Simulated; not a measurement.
# What PBE and RPA@PBE cost for Mn3S4

Mn3S4 has 7 atoms, and is taken here as neutral and with spin multiplicity 2. A run at the RPA@PBE/def2-TZVP level (283 basis functions) needed 44 s, on 4 threads of an Arm Neoverse V1, building on an earlier run.

Neighbour distances: Mn–Mn 2.41 to 2.58 Å, Mn–S 2.12 to 2.50 Å, S–S 2.17 Å. Single points, run with an electronic-structure code. Settings: unrestricted; no search from other starts. Each one ran with 4 threads of an Arm Neoverse V1.

| Method | Basis | Energy (hartree) | Correlation energy (hartree) | Dipole (D) | Wall time | Notes |
| --- | --- | --- | --- | --- | --- | --- |
| PBE-D4 | def2-TZVP (283 functions) | −5044.75711 | – | 1.35 | 51 s | started from an earlier run; also forces |
| B97M-V | def2-TZVP (283 functions) | −5044.86739 | – | – | 3.7 min | started from an earlier run |
| r²SCAN-D4 | def2-TZVP (283 functions) | −5045.94286 | – | – | 1.8 min | started from an earlier run |
| HF | STO-3G (90 functions) | −4985.88935 | – | – | 18 s |  |
| LC-ωPBE | def2-TZVP (283 functions) | −5044.98825 | – | – | 90 s | started from an earlier run |
| PBE0-D4 | def2-TZVP (283 functions) | −5044.87055 | – | – | 78 s | started from an earlier run |
| B2PLYP | def2-TZVP (283 functions) | −5044.91561 | – | – | 2.3 min | 35 frozen orbitals; started from an earlier run |
| MP2 | def2-TZVP (283 functions) | −5041.59396 | −1.85807 | – | 99 s | 35 frozen orbitals; started from an earlier run |
| RPA@PBE | def2-TZVP (283 functions) | −5042.47719 | −3.32333 | – | 44 s | 35 frozen orbitals; started from an earlier run |

No ratio to PBE-D4/def2-TZVP is drawn for the higher levels, since the runs differ in settings. ⟨S²⟩ of the unrestricted determinant reaches 7.62, against 0.75 for a pure spin state.

The RPA@PBE/def2-TZVP run was launched with `dft run in.yaml --threads 4 --pin off --events-out ev --progress --plain --max-ram 4787MiB`.

Each time is the wall time of a single run on a host shared with other jobs, which makes it rough. The program was a development build of December 2026, and later builds may differ in speed. Results belong to these settings; their convergence is not shown here.
